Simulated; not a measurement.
The cost of calculations on SiH2TeO2

SiH2TeO2 (SMILES O[Si](O)=[Te]) has 6 atoms, and is taken here as neutral and with spin multiplicity 3, which need not be its ground state. A run at the PBE0/def2-TZVPD level (200 basis functions) needed 44 s, on 2 threads of an Arm Neoverse V2. Every run below took under a minute.

Neighbour distances: Si–Te 2.28 Å, Si–O 1.64 to 1.65 Å, O–H 0.96 to 0.97 Å. Single point, computed with an electronic-structure code. Settings: def2-TZVPD (200 functions); unrestricted; core potential. PBE0 took 44 s on 2 threads of an Arm Neoverse V2. Result: energy −708.97565 hartree.

Another geometry was used too. Neighbour distances: Si–Te 2.33 Å, Si–O 1.61 to 1.63 Å, O–H 0.95 to 0.96 Å. Single point, computed with an electronic-structure code. Settings: def2-SVP (82 functions); unrestricted; no search from other starts; core potential. r²SCAN-D4 took 3.6 s on 2 threads of an Arm Neoverse V2. Result: energy −708.93190 hartree.

The PBE0/def2-TZVPD run was launched with:
    dft run input.yaml --threads 2 --pin off --max-ram 4350MiB --events-out events.jsonl --progress --plain --runs-dir runs

Times are wall-clock times, each measured once on a shared host, where other jobs can slow it. The times of the program are those of a development build of December 2026. Unless noted, its times include a search for a lower state from other starts. Results belong to these settings; their convergence is not shown here.
